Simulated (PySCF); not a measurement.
# C7H9FGe: results and run times by method

C7H9FGe (SMILES C=C[C]1=CC(F)=[CH][GeH]1[CH3]) has 18 atoms, and is taken here as neutral and with spin multiplicity 1. An NMR calculation at the PBE0/pcSseg-1 level (222 basis functions) took 2.1 min in PySCF, on 1 thread of an Intel Xeon at 2.5 GHz. Every run below took under five minutes.

Neighbour distances include: Ge–C 1.94 to 1.97 Å, C–F 1.33 Å, C–C 1.34 to 1.47 Å, Ge–H 1.54 Å. NMR calculations, run with PySCF 2.14.0 (with in-house routines). Settings: pcSseg-1 (222 functions); density fitting. Each run used 1 thread of an Intel Xeon at 2.5 GHz.
- KT3: 3.1 min; mean C shielding 71.9 ppm, mean H shielding 27.50 ppm, HOMO–LUMO gap 2.78 eV
- PBE0 (continuum solvent, chloroform): 2.1 min; mean C shielding 63.3 ppm, mean H shielding 27.15 ppm, HOMO–LUMO gap 4.53 eV

No ratio is drawn from the two times, since the runs differ in settings.

Times are wall-clock times, each measured once on a shared host, where other jobs can slow it. Results belong to these settings; their convergence is not shown here.
